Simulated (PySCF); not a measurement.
# How long does B3LYP take for CeB3H14O?

CeB3H14O has 19 atoms, and is taken here with a charge of +1 and with spin multiplicity 1. A run at the B3LYP level (204 basis functions) finished in 32 s in PySCF, on 4 threads of an Intel Xeon at 2.7 GHz, building on an earlier run. Every run below took under a minute.

Neighbour distances include: Ce–O 2.46 Å, Ce–B 2.43 Å, Ce–H 2.15 to 2.26 Å, O–H 0.97 Å. Single points with forces, computed with PySCF 2.14.0. Settings: Ce lcecp-2-SVP with ECP46, B def2-SVP, H def2-SVP, O def2-SVP (156 functions); density fitting; started from an earlier run. Each run used 4 threads of an Arm Neoverse V1.

| Method | Energy (hartree) | HOMO–LUMO gap (eV) | Wall time |
| --- | --- | --- | --- |
| BLYP | −196.27838 | 5.10 | 11 s |
| HF | −194.76895 | 13.76 | 4.3 s |

No cost ratio is given, because of a start from an earlier run.

Another geometry was used too. Neighbour distances include: Ce–O 2.47 Å, Ce–B 2.44 to 2.45 Å, Ce–H 2.20 to 2.26 Å, O–H 0.97 Å. Single point with forces, run with PySCF 2.14.0. Settings: Ce def2-SVP with ECP28, B def2-SVP, H def2-SVP, O def2-SVP (204 functions); density fitting; started from an earlier run. B3LYP took 32 s on 4 threads of an Intel Xeon at 2.7 GHz. Result: energy −632.97917 hartree, HOMO–LUMO gap 3.73 eV.

The B3LYP run was launched with `OMP_NUM_THREADS=4 python run.py`.

Each time is the wall time of a single run on a shared host, where other jobs can slow it. Results belong to these settings; their convergence is not shown here.
